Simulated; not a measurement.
CH6Al2 at 6 levels of theory: results, times and hardware

CH6Al2 has 9 atoms, and is taken here as neutral and with spin multiplicity 1. A run at the CCSD(T)/def2-TZVPP level (199 basis functions) needed 36 s, on 2 threads of an Arm Neoverse V2. Every run below took under a minute.

Neighbour distances include: Al–Al 2.44 Å, Al–C 1.96 to 1.97 Å, Al–H 1.59 Å, C–H 1.09 to 1.12 Å. No bond of normal length joins CH4Al2 and H2, which come within 2.28 Å. Single points, computed with an electronic-structure code. Settings: def2-TZVPP (199 functions). Hardware for each run: 2 threads of an Arm Neoverse V2.

Method     Energy (hartree)  Correlation energy (hartree)  HOMO–LUMO gap (eV)  Wall time  Notes
PBE-D4     −526.16695        –                             –                   2.4 s
r²SCAN-D4  −526.41766        –                             –                   5.0 s
B3LYP-D4   −526.56171        –                             –                   2.7 s
PBE0-D4    −526.21994        –                             3.68                3.2 s
ωB97M-V    −526.42423        –                             –                   11 s
CCSD(T)    −525.53013        −0.42007                      –                   36 s       11 frozen orbitals

With matching settings and hardware, r²SCAN-D4 took about 2.1 times as long as PBE-D4, ωB97M-V about 4.6 times and CCSD(T) about 15 times.

The CCSD(T) run was launched with:
    dft run in.yaml --threads 2 --pin off --events-out ev --progress --plain --max-ram 4352MiB

Each time is the wall time of a single run on a shared host, where other jobs can slow it. The times of the program are those of a development build of December 2026. Unless noted, its times include a search for a lower state from other starts. Results belong to these settings; their convergence is not shown here.
